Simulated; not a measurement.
# The cost of calculations on Ba3ZrSe3

The system is a crystal of composition Ba3ZrSe3. A run at the r²SCAN level (7 atoms, 6×6×6 k mesh) took 77 s, on 1 thread of an Intel Xeon Platinum 8259CL (Cascade Lake). Every run below took under five minutes.

Cell: 7 atoms, space group R3m, edges of 6.695 Å, angles of 109.4°, 33.09 Å³ per atom. Single points with forces and stress, computed with an electronic-structure code. Settings: a 6×6×6 k mesh; no spin polarisation. Each run used 1 thread of an Intel Xeon Platinum 8259CL (Cascade Lake).

| Method | Basis | Gap (eV) | Pressure (GPa) | Largest force (eV/Å) | Wall time | Notes |
| --- | --- | --- | --- | --- | --- | --- |
| PBE | PAW, 420 eV | none | 0.0 | 0.003 | 4.0 min | also bands on a path, DOS, Bader charges, populations and fields on a grid |
| r²SCAN | PAW, 500 eV | none | −0.2 | 0.075 | 77 s |  |

No ratio is drawn from the two times, since the runs differ in settings.

The r²SCAN run was launched with `dft run input.yaml --threads 1 --pin off --max-ram 2560MiB --backend cpu --events-out ev --progress --plain --runs-dir out`.

Each time is the wall time of a single run on a shared host, where other jobs can slow it. The program was a development build of December 2026, and later builds may differ in speed. The results hold for the settings shown, and need not be converged.
